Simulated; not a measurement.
# C4H2F4: results and run times by method

C4H2F4 (SMILES FC1=C(F)C(F)(F)C1) has 10 atoms, and is taken here as neutral and with spin multiplicity 1. A run at the CCSD(T)/def2-TZVPP level (276 basis functions) took 13 min, on 4 threads of an Arm Neoverse V1.

Neighbour distances: C–F 1.31 to 1.35 Å, C–C 1.33 to 1.55 Å, C–H 1.09 Å. Single points, computed with an electronic-structure code. Hardware for each run: 4 threads of an Arm Neoverse V1.

| Method | Basis | Energy (hartree) | Correlation energy (hartree) | HOMO–LUMO gap (eV) | Dipole (D) | Wall time | Notes |
| --- | --- | --- | --- | --- | --- | --- | --- |
| LDA | def2-TZVPP (276 functions) | −549.26111 | – | 5.47 | – | 4.9 s |  |
| BLYP-D4 | def2-TZVPP (276 functions) | −553.09831 | – | 5.55 | – | 5.5 s |  |
| B97M-V | def2-TZVPP (276 functions) | −553.03211 | – | 6.23 | – | 17 s |  |
| r²SCAN-D4 | def2-TZVPP (276 functions) | −552.92098 | – | 6.04 | 1.84 | 11 s | also forces |
| HSE06-D4 | def2-TZVPP (276 functions) | −552.59569 | – | 7.16 | – | 9.0 s |  |
| PBE0-D4 | def2-TZVPP (276 functions) | −552.61993 | – | 7.95 | – | 8.5 s |  |
| ωB97X-V | def2-TZVPP (276 functions) | −552.99422 | – | 12.61 | – | 16 s |  |
| B2PLYP | def2-TZVPP (276 functions) | −552.82282 | – | – | – | 16 s | 8 frozen orbitals |
| MP2 | def2-QZVPP (516 functions) | −552.31890 | −1.74342 | – | – | 57 s | 8 frozen orbitals |
| RPA@PBE | def2-TZVPP (276 functions) | −552.89081 | −2.43627 | – | – | 10 s | 8 frozen orbitals |
| CCSD(T) | def2-TZVPP (276 functions) | −552.23476 | −1.68293 | – | – | 13 min | 8 frozen orbitals |

At the same numerical settings on the same kind of machine, B2PLYP/def2-TZVPP took about 2.9 times as long as BLYP-D4/def2-TZVPP, RPA@PBE/def2-TZVPP about 1.8 times and CCSD(T)/def2-TZVPP about 140 times. No ratio to BLYP-D4/def2-TZVPP is drawn for r²SCAN-D4/def2-TZVPP or MP2/def2-QZVPP, since the runs differ in settings.

The CCSD(T)/def2-TZVPP run was launched with `dft run in.yaml --threads 4 --pin off --events-out ev --progress --plain --max-ram 11315MiB`.

Times are wall-clock times, each measured once on a host shared with other jobs, which makes it rough. The times of the program are those of a development build of December 2026. Unless noted, its times include a search for a lower state from other starts. Results belong to these settings; their convergence is not shown here.
